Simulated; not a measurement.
The cost of calculations on C2H6Cl2Ti

C2H6Cl2Ti has 11 atoms, and is taken here with a charge of +1 and with spin multiplicity 2. A run at the PBE0/def2-SVPD level (176 basis functions) finished in 52 s, on 2 threads of an Arm Neoverse V2. Every run below took under five minutes.

Neighbour distances: Ti–Cl 2.19 Å, Ti–C 2.02 Å, C–H 1.10 Å. Single point, computed with an electronic-structure code. Settings: def2-SVPD (176 functions); unrestricted. PBE0 took 52 s on 2 threads of an Arm Neoverse V2. Result: energy −1848.39566 hartree.

Another geometry was used too. Neighbour distances: Ti–Cl 2.21 to 2.32 Å, Ti–C 1.96 to 2.06 Å, C–H 1.03 to 1.23 Å. The geometry need not be a minimum. Single point with forces, run with an electronic-structure code. Settings: aug-pcseg-2 (411 functions); unrestricted. ωB97X-V took 91 s on 4 threads of an Intel Xeon 6975P-C (Granite Rapids). Result: energy −1849.21318 hartree.

The PBE0/def2-SVPD run was launched with:
    dft run input.yaml --threads 2 --pin off --max-ram 5220MiB --events-out events.jsonl --progress --plain --runs-dir runs

Each time is the wall time of a single run on a host shared with other jobs, which makes it rough. The program was a development build of December 2026, and later builds may differ in speed. Unless noted, its times include a search for a lower state from other starts. The results hold for the settings shown, and need not be converged.
